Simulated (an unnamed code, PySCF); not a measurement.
# C5H8B2O: results and run times by method

C5H8B2O (SMILES BOBC=C1C=CC1) has 16 atoms, and is taken here as neutral and with spin multiplicity 1. A run at the CCSD(T)/def2-SVP level (152 basis functions) finished in 65 s in the unnamed code, on 4 threads of an Arm Neoverse N1.

Neighbour distances include: B–O 1.33 to 1.35 Å, C–C 1.35 to 1.54 Å, B–C 1.54 Å, C–H 1.09 to 1.10 Å. Single points, computed with the unnamed code. Each one ran with 4 threads of an Arm Neoverse N1.
- MP2 (def2-TZVPP, 360 functions; 8 frozen orbitals): 17 s; energy −319.57148 hartree, correlation energy −1.21634 hartree
- CCSD(T) (def2-SVP, 152 functions; 8 frozen orbitals): 65 s; energy −319.10357 hartree, correlation energy −1.10303 hartree

No cost ratio is given, since the runs differ in settings.

Another geometry was used too. Neighbour distances include: B–O 1.29 to 1.30 Å, C–C 1.33 to 1.53 Å, B–C 1.57 Å, C–H 1.07 to 1.09 Å. NMR calculation with field gradients, computed with PySCF 2.14.0 (with in-house routines). Settings: pcSseg-1 (176 functions); density fitting; PBE0. Result: mean C shielding 59.8 ppm, mean H shielding 26.37 ppm, HOMO–LUMO gap 5.42 eV.

Neighbour distances include: B–O 1.29 to 1.30 Å, C–C 1.33 to 1.53 Å, B–C 1.57 Å, C–H 1.07 to 1.09 Å. Single point, run with the unnamed code. Settings: def2-SVP (152 functions); no search from other starts. r²SCAN-D4 took 3.3 s on 4 threads of an Arm Neoverse N1. Result: energy −319.82988 hartree.

The CCSD(T)/def2-SVP run was launched with `dft run input.yaml --threads 4 --pin off --max-ram 7830MiB --events-out events.jsonl --progress --plain --runs-dir runs`.

Times are wall-clock times, each measured once on a host shared with other jobs, which makes it rough. The unnamed code was a development build of December 2026, and later builds may differ in speed. Unless noted, its times include a search for a lower state from other starts. The results hold for the settings shown, and need not be converged.
